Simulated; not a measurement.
# C3H8BCl2N at 11 levels of theory: results, times and hardware

C3H8BCl2N (SMILES CCN(C)B(Cl)Cl) has 15 atoms, and is taken here as neutral and with spin multiplicity 1. A run at the CCSD(T)/def2-SVP level (146 basis functions) needed 31 s, on 4 threads of an Arm Neoverse V2.

Neighbour distances include: B–Cl 1.77 Å, C–N 1.45 to 1.46 Å, C–C 1.52 Å, B–N 1.39 Å. Single points, computed with an electronic-structure code. Hardware for each run: 4 threads of an Arm Neoverse V2.

| Method | Basis | Energy (hartree) | Correlation energy (hartree) | HOMO–LUMO gap (eV) | Dipole (D) | Wall time | Notes |
| --- | --- | --- | --- | --- | --- | --- | --- |
| BLYP-D4 | def2-TZVPP (351 functions) | −1119.28565 | – | 5.53 | – | 4.8 s |  |
| revPBE-D4 | def2-TZVPP (351 functions) | −1119.17542 | – | 5.53 | – | 4.9 s |  |
| B97M-V | def2-TZVPP (351 functions) | −1119.13836 | – | 6.24 | – | 21 s |  |
| r²SCAN-D4 | def2-TZVPP (351 functions) | −1119.19024 | – | 6.03 | 3.18 | 11 s | also forces |
| CAM-B3LYP-D4 | def2-TZVPP (351 functions) | −1119.29773 | – | 10.20 | – | 9.0 s |  |
| HSE06-D4 | def2-TZVPP (351 functions) | −1118.80565 | – | 6.94 | – | 8.5 s |  |
| PBE0-D4 | def2-TZVPP (351 functions) | −1118.83400 | – | 7.72 | – | 8.0 s |  |
| B2PLYP | def2-TZVPP (351 functions) | −1118.92597 | – | – | – | 15 s | 15 frozen orbitals |
| MP2 | def2-TZVPP (351 functions) | −1117.83428 | −1.21446 | – | – | 10 s | 15 frozen orbitals |
| RPA@PBE | def2-TZVPP (351 functions) | −1118.54304 | −1.99634 | – | – | 14 s | 15 frozen orbitals |
| CCSD(T) | def2-SVP (146 functions) | −1117.14847 | −1.05388 | – | – | 31 s | 15 frozen orbitals |

At the same numerical settings on the same kind of machine, B2PLYP/def2-TZVPP took about 3.0 times as long as BLYP-D4/def2-TZVPP, MP2/def2-TZVPP about 2.1 times and RPA@PBE/def2-TZVPP about 2.9 times. No ratio to BLYP-D4/def2-TZVPP is drawn for r²SCAN-D4/def2-TZVPP or CCSD(T)/def2-SVP, since the runs differ in settings.

The CCSD(T)/def2-SVP run was launched with `dft run in.yaml --threads 4 --pin off --events-out ev --progress --plain --max-ram 11315MiB`.

Times are wall-clock times, each measured once on a shared host, where other jobs can slow it. The times of the program are those of a development build of December 2026. Unless noted, its times include a search for a lower state from other starts. The results hold for the settings shown, and need not be converged.
